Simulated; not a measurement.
# Timings for ZnSnSiH2F: MP2 and CCSD(T)

ZnSnSiH2F has 6 atoms, and is taken here as neutral and with spin multiplicity 2. A run at the CCSD(T)/def2-SVP level (99 basis functions) needed 31 s, on 2 threads of an Intel Xeon 6975P-C (Granite Rapids).

Neighbour distances: Sn–Si 2.62 Å, Zn–Si 2.36 Å, Zn–F 1.76 Å, Si–H 1.50 Å. Single points, computed with an electronic-structure code. Settings: unrestricted; core potential. Each one ran with 2 threads of an Intel Xeon 6975P-C (Granite Rapids).
- MP2 (def2-TZVPP, 215 functions; 15 frozen orbitals): 25 s; energy −2382.26678 hartree, correlation energy −1.49354 hartree
- CCSD(T) (def2-SVP, 99 functions; 15 frozen orbitals): 31 s; energy −2381.04570 hartree, correlation energy −0.75294 hartree

No ratio is drawn from the two times, since the runs differ in settings.

The CCSD(T)/def2-SVP run was launched with `dft run input.yaml --threads 2 --pin off --max-ram 4350MiB --events-out events.jsonl --progress --plain --runs-dir runs`.

Times are wall-clock times, each measured once on a shared host, where other jobs can slow it. The program was a development build of December 2026, and later builds may differ in speed. Unless noted, its times include a search for a lower state from other starts. The results hold for the settings shown, and need not be converged.
